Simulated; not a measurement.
# Timings for InNO2: r²SCAN, CCSD(T) and more

InNO2 (SMILES N1=[O+][In-2]=[O+]1) has 4 atoms, and is taken here as neutral and with spin multiplicity 1. A run at the CCSD(T)/def2-TZVPP level (143 basis functions) needed 2.4 min, on 1 thread of an AMD EPYC (Zen 3). Every run below took under five minutes.

Neighbour distances: In–O 2.40 Å, N–O 1.26 Å. Single points, run with an electronic-structure code. Settings: core potential. Hardware for each run: 1 thread of an AMD EPYC (Zen 3).

| Method | Basis | Energy (hartree) | Correlation energy (hartree) | HOMO–LUMO gap (eV) | Dipole (D) | Wall time | Notes |
| --- | --- | --- | --- | --- | --- | --- | --- |
| PBE0 | def2-TZVPD (173 functions) | −395.17399 | – | 4.37 | 3.79 | 16 s | also forces |
| CCSD(T) | def2-TZVPP (143 functions) | −394.38289 | −0.96291 | – | – | 2.4 min | 7 frozen orbitals |

No ratio is drawn from the two times, since the runs differ in settings.

Another geometry was used too. Neighbour distances: In–O 2.41 Å, N–O 1.25 Å. Single point, run with an electronic-structure code. Settings: def2-SVP (68 functions); no search from other starts; core potential. r²SCAN-D4 took 4.2 s on 1 thread of an AMD EPYC (Zen 3). Result: energy −395.10972 hartree, HOMO–LUMO gap 2.56 eV.

The CCSD(T)/def2-TZVPP run was launched with `dft run input.yaml --threads 1 --pin off --max-ram 2610MiB --events-out events.jsonl --progress --plain --runs-dir runs`.

Times are wall-clock times, each measured once on a shared host, where other jobs can slow it. The times of the program are those of a development build of December 2026. Unless noted, its times include a search for a lower state from other starts. Results belong to these settings; their convergence is not shown here.
